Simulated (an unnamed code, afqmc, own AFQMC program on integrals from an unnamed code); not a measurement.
# TiHOClF at 8 levels of theory: results, times and hardware

TiHOClF has 5 atoms, and is taken here as neutral and with spin multiplicity 4, which need not be its ground state.

Neighbour distances: Ti–Cl 2.40 Å, Ti–F 1.79 Å, Ti–O 2.02 Å, O–H 0.97 Å. Single points, run with the unnamed code. Settings: unrestricted.

| Method | Basis | Energy (hartree) | Correlation energy (hartree) | Wall time | Hardware | Notes |
| --- | --- | --- | --- | --- | --- | --- |
| PBE | def2-TZVP (150 functions) | −1484.90447 | – | 10 s | 2 threads, AMD EPYC 7R13 (Zen 3) |  |
| r²SCAN | def2-TZVP (150 functions) | −1485.35050 | – | 22 s | 2 threads, AMD EPYC 7R13 (Zen 3) |  |
| B3LYP | def2-TZVP (150 functions) | −1485.51712 | – | 16 s | 2 threads, AMD EPYC 7R13 (Zen 3) |  |
| PBE0 | def2-TZVP (150 functions) | −1484.95250 | – | 16 s | 2 threads, AMD EPYC 7R13 (Zen 3) |  |
| ωB97M-V | def2-TZVP (150 functions) | −1485.34826 | – | 64 s | 2 threads, AMD EPYC 7R13 (Zen 3) |  |
| B2PLYP | def2-TZVP (150 functions) | −1484.99439 | – | 22 s | 2 threads, AMD EPYC 7R13 (Zen 3) | 16 frozen orbitals |
| CCSD(T) | def2-TZVPP (182 functions) | −1483.80113 | −0.79927 | 15 s | 1 × NVIDIA H100 + 2 threads, AMD EPYC 7R13 (Zen 3) | 16 frozen orbitals |
| CCSD(T) | def2-QZVPP (307 functions) | −1483.90469 | −0.86632 | 28 s | 1 × NVIDIA H100 + 2 threads, AMD EPYC 7R13 (Zen 3) | 16 frozen orbitals |

No ratio to PBE/def2-TZVP is drawn for the higher levels, because of different hardware or settings or searches for a lower state.

The geometry is the same as above. Single point, run with afqmc (an in-house AFQMC program). Settings: def2-TZVP (150 functions); unrestricted; 25 correlated electrons; integrals made beforehand; AFQMC/CISD (phaseless, with the CISD trial state; statistical error 0.82 millihartree). Result: energy −1483.78122 hartree.

Neighbour distances at the start: Ti–Cl 2.34 Å, Ti–F 1.92 Å, Ti–O 1.96 Å, O–H 0.93 Å. Geometry optimisation, computed with the unnamed code. Settings: def2-SVP (82 functions); unrestricted. PBE0 took 20 s on one NVIDIA H100 GPU and 2 threads of an AMD EPYC 7R13 (Zen 3). Result: energy −1484.46408 hartree, dipole 1.98 D.

The AFQMC/CISD/def2-TZVP run was launched with `afqmc ham --method phaseless --trial cisd --walkers 400 --populations 10 --least-time 60 --time-step 0.005 --steps-per-block 50 --equilibration-blocks 40 --max-blocks 4000 --target-error 0.0003 --factor-cut 1e-05 --start spin_pure --seed 9251 --release-times 0.24,0.48,0.8,1.2 --release-step 0.04 --release-every 5 --taylor-order 6`.

Times are wall-clock times, each measured once on a shared host, where other jobs can slow it. Other jobs may have used the GPU too. The times of the unnamed code are those of a development build of December 2026. Unless noted, its times include a search for a lower state from other starts. Results belong to these settings; their convergence is not shown here.
